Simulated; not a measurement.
# What PBE and r²SCAN cost for MgWSn4

The system is a crystal of composition MgWSn4. A run at the r²SCAN level (6 atoms, 6×6×6 k mesh) took 3.4 min, on 1 thread of an Intel Xeon 6975P-C (Granite Rapids). Every run below took under five minutes.

Cell: 6 atoms, space group Cm, edges of 5.477, 5.477 and 5.258 Å, angles of 91.6°, 91.6° and 96.7°, 26.08 Å³ per atom. Single points with forces, stress, bands on a path, DOS, Bader charges, populations and fields on a grid, run with an electronic-structure code. Settings: a 6×6×6 k mesh; no spin polarisation. Each run used 1 thread of an Intel Xeon 6975P-C (Granite Rapids).

| Method | Basis | Gap (eV) | Pressure (GPa) | Largest force (eV/Å) | Wall time |
| --- | --- | --- | --- | --- | --- |
| PBE | PAW, 420 eV | none | 0.0 | 0.010 | 2.2 min |
| r²SCAN | PAW, 500 eV | none | −1.8 | 0.103 | 3.4 min |

No cost ratio is given, since the runs differ in settings.

The r²SCAN run was launched with `dft run input.yaml --threads 1 --pin off --max-ram 2560MiB --backend cpu --events-out ev --progress --plain --runs-dir out`.

Times are wall-clock times, each measured once on a host shared with other jobs, which makes it rough. The program was a development build of December 2026, and later builds may differ in speed. The results hold for the settings shown, and need not be converged.
